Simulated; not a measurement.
How long does PBE0 take for C4H11BSi?

C4H11BSi (SMILES BC[SiH](C)C=C) has 17 atoms, and is taken here as neutral and with spin multiplicity 3, which need not be its ground state. A run at the PBE0/def2-SVPD level (212 basis functions) needed 6.9 s, on 2 threads of an Intel Xeon 6975P-C (Granite Rapids). Every run below took under ten seconds.

Neighbour distances include: Si–C 1.88 to 1.92 Å, C–C 1.34 Å, B–C 1.54 Å, Si–H 1.50 Å. Single point, run with an electronic-structure code. Settings: def2-SVPD (212 functions); unrestricted. PBE0 took 6.9 s on 2 threads of an Intel Xeon 6975P-C (Granite Rapids). Result: energy −472.63952 hartree.

Another geometry was used too. Neighbour distances include: Si–C 1.89 to 1.93 Å, C–C 1.32 Å, B–C 1.54 Å, Si–H 1.48 Å. Single point, computed with an electronic-structure code. Settings: def2-SVP (143 functions); unrestricted; no search from other starts. r²SCAN-D4 took 3.6 s on 2 threads of an Intel Xeon 6975P-C (Granite Rapids). Result: energy −472.83881 hartree.

The PBE0/def2-SVPD run was launched with:
    dft run input.yaml --threads 2 --pin off --max-ram 5220MiB --events-out events.jsonl --progress --plain --runs-dir runs

Times are wall-clock times, each measured once on a host shared with other jobs, which makes it rough. The program was a development build of December 2026, and later builds may differ in speed. Unless noted, its times include a search for a lower state from other starts. Results belong to these settings; their convergence is not shown here.
